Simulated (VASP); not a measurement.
Hf2InC at 3 levels of theory: results, times and hardware

The system is a crystal of composition Hf2InC. A run at the r²SCAN level (8 atoms, 11×11×3 k mesh) took 16 min in VASP, with 1 MPI rank on an AMD EPYC (Zen 5).

Cell: 8 atoms, space group P6_3/mmc, edges of 3.310, 3.310 and 14.773 Å, angles of 90°, 90° and 120°, 17.52 Å³ per atom. Single points with forces, stress and field gradients, computed with VASP 6.6.1. Settings: an 11×11×3 k mesh; no spin polarisation.

Method  Basis                         Gap (eV)  Pressure (GPa)  Largest force (eV/Å)  Wall time  Hardware
LDA     PAW (C, Hf_pv, In_d), 520 eV  none      −6.3            0.288                 4.0 min    1 MPI rank, Intel Xeon Platinum 8488C (Sapphire Rapids)
PBEsol  PAW (C, Hf_pv, In_d), 520 eV  none      −2.9            0.134                 3.9 min    1 MPI rank, Intel Xeon Platinum 8488C (Sapphire Rapids)
r²SCAN  PAW (C, Hf_pv, In_d), 580 eV  none      0.0             0.009                 16 min     1 MPI rank, AMD EPYC (Zen 5)

No ratio to LDA is drawn for r²SCAN, since the runs differ in hardware and settings. The time of r²SCAN includes a first step with PBE, which took 3.5 min. A busy host probably lengthened the run of LDA.

Each step of the r²SCAN run was launched with:
    mpirun -np 1 vasp_std > vasp.out

Times are wall-clock times, each measured once on a host shared with other jobs, which makes it rough. The results hold for the settings shown, and need not be converged.
